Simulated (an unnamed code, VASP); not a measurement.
# How long does r²SCAN take for Pd3Sb?

The system is a crystal of composition Pd3Sb. A run at the r²SCAN level (8 atoms, 8×8×4 k mesh) finished in 15 min in VASP, with 1 MPI rank on an AMD EPYC 7R43 (Zen 3).

Starting cell: 8 atoms, space group P6_3/mmc, edges of 5.699, 5.699 and 4.637 Å, angles of 90°, 90° and 120°, 16.30 Å³ per atom. Relaxation of cell and atoms, run with the unnamed code. Settings: plane waves to 420 eV with PAW; a 12×12×8 k mesh; no spin polarisation; PBE. Result: relaxed volume 16.69 Å³/atom, no gap.

Another cell: 8 atoms, space group P6_3/mmc, edges of 4.412, 4.412 and 7.964 Å, angles of 90°, 90° and 60°, 16.78 Å³ per atom. Single point with forces and stress, computed with VASP 6.6.1. Settings: plane waves to 520 eV with PAW (Pd, Sb); an 8×8×4 k mesh; no spin polarisation. r²SCAN took 15 min with 1 MPI rank on an AMD EPYC 7R43 (Zen 3). Result: no gap, pressure 5.3 GPa, largest force 0.020 eV/Å.

The time of r²SCAN includes a first step with PBE, which took 2.9 min. A busy host probably lengthened the run of r²SCAN.

Each step of the r²SCAN run was launched with `mpirun -np 1 vasp_std > vasp.out`.

Times are wall-clock times, each measured once on a shared host, where other jobs can slow it. Results belong to these settings; their convergence is not shown here.
